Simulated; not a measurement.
# What PBE and CCSD(T) cost for C2H8SSi

C2H8SSi has 12 atoms, and is taken here as neutral and with spin multiplicity 1. A run at the CCSD(T)/def2-TZVPP level (258 basis functions) needed 56 s, on 4 threads of an Intel Xeon Platinum 8488C (Sapphire Rapids).

Neighbour distances include: Si–S 2.15 Å, Si–C 1.86 to 1.87 Å, S–H 1.34 Å, Si–H 1.49 Å. The geometry need not be a minimum. Single points, computed with an electronic-structure code. Each one ran with 4 threads of an Intel Xeon Platinum 8488C (Sapphire Rapids).

| Method | Basis | Energy (hartree) | Correlation energy (hartree) | HOMO–LUMO gap (eV) | Wall time | Notes |
| --- | --- | --- | --- | --- | --- | --- |
| LDA | def2-TZVPP (258 functions) | −765.49573 | – | – | 1.0 s |  |
| PBE-D4 | def2-TZVPP (258 functions) | −768.38315 | – | – | 1.5 s |  |
| B97M-V | def2-TZVPP (258 functions) | −768.64903 | – | – | 4.5 s |  |
| r²SCAN-D4 | def2-TZVPP (258 functions) | −768.71678 | – | – | 2.4 s |  |
| HF | STO-3G (36 functions) | −758.30409 | – | – | 0.10 s |  |
| B3LYP-D4 | def2-TZVPP (258 functions) | −768.88146 | – | – | 2.0 s |  |
| PBE0-D4 | def2-TZVPP (258 functions) | −768.46442 | – | 7.67 | 2.2 s |  |
| ωB97M-V | def2-TZVPP (258 functions) | −768.71807 | – | – | 4.8 s |  |
| B2PLYP | def2-TZVPP (258 functions) | −768.48870 | – | – | 3.9 s | 12 frozen orbitals |
| MP2 | def2-QZVPP (494 functions) | −767.70411 | −0.71252 | – | 15 s | 12 frozen orbitals |
| RPA@PBE | def2-TZVPP (258 functions) | −768.08653 | −1.16593 | – | 3.6 s | 12 frozen orbitals |
| CCSD(T) | def2-TZVPP (258 functions) | −767.72009 | −0.75276 | – | 56 s | 12 frozen orbitals |

With matching settings and hardware, B2PLYP/def2-TZVPP took about 2.6 times as long as PBE-D4/def2-TZVPP, RPA@PBE/def2-TZVPP about 2.4 times and CCSD(T)/def2-TZVPP about 37 times. No ratio to PBE-D4/def2-TZVPP is drawn for MP2/def2-QZVPP, since the runs differ in settings.

The CCSD(T)/def2-TZVPP run was launched with `dft run in.yaml --threads 4 --pin off --events-out ev --progress --plain --max-ram 9574MiB`.

Each time is the wall time of a single run on a host shared with other jobs, which makes it rough. The program was a development build of December 2026, and later builds may differ in speed. Unless noted, its times include a search for a lower state from other starts. Results belong to these settings; their convergence is not shown here.
